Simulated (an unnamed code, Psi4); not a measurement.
# How long does CCSD(T) take for SiNH4O?

SiNH4O (SMILES [NH][SiH2]O) has 7 atoms, and is taken here as neutral and with spin multiplicity 2. A run at the CCSD(T)/def2-SVP level (66 basis functions) finished in 2.2 min in the unnamed code, on 1 thread of an AMD EPYC 7R43 (Zen 3).

Neighbour distances include: Si–O 1.64 Å, Si–N 1.74 Å, Si–H 1.48 to 1.49 Å, O–H 0.96 Å. Single points with forces, run with the unnamed code. Settings: unrestricted. Each run used 1 thread of an AMD EPYC 7R43 (Zen 3).

| Method | Basis | Energy (hartree) | Correlation energy (hartree) | Dipole (D) | Wall time | Notes |
| --- | --- | --- | --- | --- | --- | --- |
| SVWN5 | cc-pVDZ (66 functions) | −419.66709 | – | 1.06 | 7.2 s |  |
| HF | def2-SVP (66 functions) | −420.39017 | – | 1.41 | 5.7 s |  |
| B3LYP | 6-31G* (57 functions) | −421.85071 | – | 1.29 | 11 s |  |
| PBE0 | def2-SVP (66 functions) | −421.39111 | – | 1.20 | 17 s |  |
| B2PLYP | def2-SVPD (99 functions) | −421.43746 | – | – | 62 s | 7 frozen orbitals |
| CCSD(T) | def2-SVP (66 functions) | −420.85298 | −0.46281 | – | 2.2 min | 7 frozen orbitals |

No ratio to SVWN5/cc-pVDZ is drawn for the higher levels, since the runs differ in settings.

The geometry is the same as above. Single points, computed with Psi4 1.11. Settings: unrestricted.

| Method | Basis | Energy (hartree) | Correlation energy (hartree) | Dipole (D) | Notes |
| --- | --- | --- | --- | --- | --- |
| BOP | DZVP (54 functions) | −421.77757 | – | 1.38 | also forces |
| PBE0 | def2-SVP (66 functions) | −421.39111 | – | 1.20 |  |
| B2PLYP | def2-SVPD (99 functions) | −421.43745 | – | – | 7 frozen orbitals; density fitting for correlation |
| CCSD(T) | STO-3G (23 functions) | −415.61755 | −0.13328 | – | 7 frozen orbitals |

No ratio to BOP/DZVP is drawn for PBE0/def2-SVP, B2PLYP/def2-SVPD or CCSD(T)/STO-3G, since the runs differ in hardware or settings.

The CCSD(T)/def2-SVP run was launched with `dft run job.yaml --threads 1 --pin off --max-ram 2610MiB --events-out events.jsonl --progress --plain --runs-dir runs`.

Times are wall-clock times, each measured once on a host shared with other jobs, which makes it rough. The unnamed code was a development build of December 2026, and later builds may differ in speed. Unless noted, its times include a search for a lower state from other starts. The results hold for the settings shown, and need not be converged.
